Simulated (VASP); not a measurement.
What PBE and r²SCAN cost for MnIn2Se4

The system is a crystal of composition MnIn2Se4. A run at the r²SCAN level (14 atoms, 5×5×5 k mesh) took 22 min in VASP, with 1 MPI rank on an Intel Xeon.

Cell: 14 atoms, space group Fd-3m, edges of 7.930 Å, angles of 60°, 25.19 Å³ per atom. Single point with forces, stress and fields on a grid, computed with VASP 6.6.1. Settings: plane waves to 550 eV with PAW (In_d, Mn_pv, Se); a 5×5×5 k mesh; no spin polarisation. r²SCAN took 22 min with 1 MPI rank on an Intel Xeon. Result: no gap, pressure −2.2 GPa, largest force 1.167 eV/Å.

The forces show that the atoms are well away from equilibrium. The time of r²SCAN includes a first step with PBE, which took 7.7 min.

Another cell: 14 atoms, space group Fd-3m, edges of 7.793 Å, angles of 60°, 23.90 Å³ per atom. Single point with forces and stress, run with VASP 6.6.1. Settings: plane waves to 500 eV with PAW (In_d, Mn_pv, Se); a 6×6×6 k mesh; no spin polarisation. PBE+U (U = 4.99 eV on Mn) took 8.5 min with 1 MPI rank on an Intel Xeon. Result: no gap, pressure 4.4 GPa, largest force 1.105 eV/Å.

The forces show that the atoms are well away from equilibrium.

Each step of the r²SCAN run was launched with:
    mpirun -np 1 vasp_std > vasp.out

Each time is the wall time of a single run on a host shared with other jobs, which makes it rough. Results belong to these settings; their convergence is not shown here.
